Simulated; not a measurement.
# What PBE and HSE06 cost for FeSi15C16

The system is a supercell of composition FeSi15C16 with a charge of +1 per cell. A run at the HSE06 level (32 atoms, 1×1×1 shifted k mesh) finished in 52 s, on 8 threads of an Arm Neoverse V2, building on an earlier run. Every run below took under a minute.

Cell: 32 atoms, edges of 7.586 Å, angles of 109.5°, 10.50 Å³ per atom. Single points with forces, computed with an electronic-structure code. Settings: a 1×1×1 shifted k mesh; spin-polarised; total moment held.
- LDA (plane waves to 420 eV with PAW (an earlier set)): 10 s on one NVIDIA H100 GPU and 2 threads of an AMD EPYC 7R13 (Zen 3); no gap, largest force 0.329 eV/Å, net moment 1.00 μB
- PBE (plane waves to 550 eV with PAW (an earlier set)): 7.9 s on one NVIDIA H100 GPU and 2 threads of an AMD EPYC 7R13 (Zen 3); gap 0.10 eV, largest force 0.017 eV/Å, net moment 1.00 μB
- r²SCAN (plane waves to 500 eV with PAW (an earlier set)): 13 s on one NVIDIA H100 GPU and 2 threads of an AMD EPYC 7R13 (Zen 3); gap 0.74 eV, largest force 0.171 eV/Å, net moment 1.00 μB
- HSE06 (plane waves to 420 eV with PAW (an earlier set); started from an earlier run; also populations, field gradients and analysis of states): 52 s on 8 threads of an Arm Neoverse V2; largest force 0.341 eV/Å
- HSE06 (plane waves to 420 eV with PAW (an earlier set); started from an earlier run; also populations, field gradients and analysis of states): 52 s on one NVIDIA H100 GPU and 2 threads of an AMD EPYC 7R13 (Zen 3); largest force 0.341 eV/Å

No ratio to PBE is drawn for r²SCAN, HSE06 (CPU) or HSE06 (GPU), since the runs differ in hardware or settings. At one k point in this cell, the results of HSE06 (CPU) and HSE06 (GPU) may be off.

The HSE06 (CPU) run was launched with `dft run input.yaml --threads 8 --pin off --max-ram 19783MiB --backend cpu --events-out ev --progress --plain --runs-dir out`.

Times are wall-clock times, each measured once on a host shared with other jobs, which makes it rough. Other jobs may have used the GPU too. The times of the program are those of a development build of December 2026. With spin, its times can include a search for a lower state. Gaps lie between the cell's highest filled and lowest empty level on the k mesh. The 1×1×1 mesh is coarse, and a denser one would cost more. Some runs may not have reached the lowest state. The results hold for the settings shown, and need not be converged.
